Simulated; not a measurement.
# Timings for Ba2Cd: PBE and r²SCAN

The system is a crystal of composition Ba2Cd. A run at the r²SCAN level (6 atoms, 6×6×4 k mesh) finished in 39 s, on 1 thread of an Arm Neoverse V1. Every run below took under five minutes.

Cell: 6 atoms, space group P6_3/mmc, edges of 6.127, 6.127 and 8.111 Å, angles of 90°, 90° and 120°, 43.96 Å³ per atom. Single points with forces and stress, run with an electronic-structure code. Settings: a 6×6×4 k mesh; no spin polarisation. Each run used 1 thread of an Arm Neoverse V1.
- PBE (plane waves to 420 eV with PAW; also bands on a path, DOS, Bader charges and populations): 1.9 min; no gap, pressure 0.0 GPa
- r²SCAN (plane waves to 500 eV with PAW): 39 s; no gap, pressure −0.3 GPa

No ratio is drawn from the two times, since the runs differ in settings.

The r²SCAN run was launched with `dft run input.yaml --threads 1 --pin off --max-ram 2560MiB --backend cpu --events-out ev --progress --plain --runs-dir out`.

Times are wall-clock times, each measured once on a shared host, where other jobs can slow it. The times of the program are those of a development build of December 2026. The results hold for the settings shown, and need not be converged.
